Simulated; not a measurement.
# The cost of calculations on C5H9ClF2

C5H9ClF2 (SMILES CC(CCl)CC(F)F) has 17 atoms, and is taken here as neutral and with spin multiplicity 1. A run at the CCSD(T)/def2-SVP level (161 basis functions) finished in 69 s, on 4 threads of an Arm Neoverse V2. Every run below took under five minutes.

Neighbour distances: C–Cl 1.81 Å, C–F 1.36 to 1.37 Å, C–C 1.51 to 1.53 Å, C–H 1.10 to 1.11 Å. Single points, computed with an electronic-structure code. Each run used 4 threads of an Arm Neoverse V2.
- MP2 (def2-TZVPP, 385 functions; 12 frozen orbitals): 14 s; energy −854.68928 hartree, correlation energy −1.54921 hartree
- CCSD(T) (def2-SVP, 161 functions; 12 frozen orbitals): 69 s; energy −853.83678 hartree, correlation energy −1.31669 hartree

No ratio is drawn from the two times, since the runs differ in settings.

Another geometry was used too. Neighbour distances: C–Cl 1.78 Å, C–F 1.36 Å, C–C 1.52 to 1.53 Å, C–H 1.09 to 1.10 Å. Single point, run with an electronic-structure code. Settings: def2-SVP (161 functions); no search from other starts. r²SCAN-D4 took 2.4 s on 4 threads of an Arm Neoverse V2. Result: energy −855.17134 hartree.

The CCSD(T)/def2-SVP run was launched with `dft run input.yaml --threads 4 --pin off --max-ram 7830MiB --events-out events.jsonl --progress --plain --runs-dir runs`.

Times are wall-clock times, each measured once on a host shared with other jobs, which makes it rough. The times of the program are those of a development build of December 2026. Unless noted, its times include a search for a lower state from other starts. The results hold for the settings shown, and need not be converged.
